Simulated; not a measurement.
# What PBE and r²SCAN cost for LiPd2In

The system is a crystal of composition LiPd2In. A relaxation of cell and atoms at the r²SCAN level (4 atoms, 12×12×12 k mesh) took 1.9 min, on 1 thread of an Arm Neoverse V2. Every run below took under five minutes.

Starting cell: 4 atoms, space group Fm-3m, edges of 4.496 Å, angles of 60°, 16.07 Å³ per atom. Relaxations of cell and atoms, run with an electronic-structure code. Settings: a 12×12×12 k mesh; no spin polarisation.

| Method | Basis | Relaxed volume (Å³/atom) | Gap (eV) | Wall time | Hardware |
| --- | --- | --- | --- | --- | --- |
| PBE | PAW, 420 eV | 16.01 | none | 26 s | 1 thread, Intel Xeon Platinum 8488C (Sapphire Rapids) |
| r²SCAN | PAW, 500 eV | 15.53 | none | 1.9 min | 1 thread, Arm Neoverse V2 |

No cost ratio is given, since the runs differ in hardware and settings.

The r²SCAN run was launched with `dft run input.yaml --threads 1 --pin off --max-ram 2560MiB --backend cpu --events-out ev --progress --plain --runs-dir out`.

Each time is the wall time of a single run on a host shared with other jobs, which makes it rough. The times of the program are those of a development build of December 2026. The results hold for the settings shown, and need not be converged.
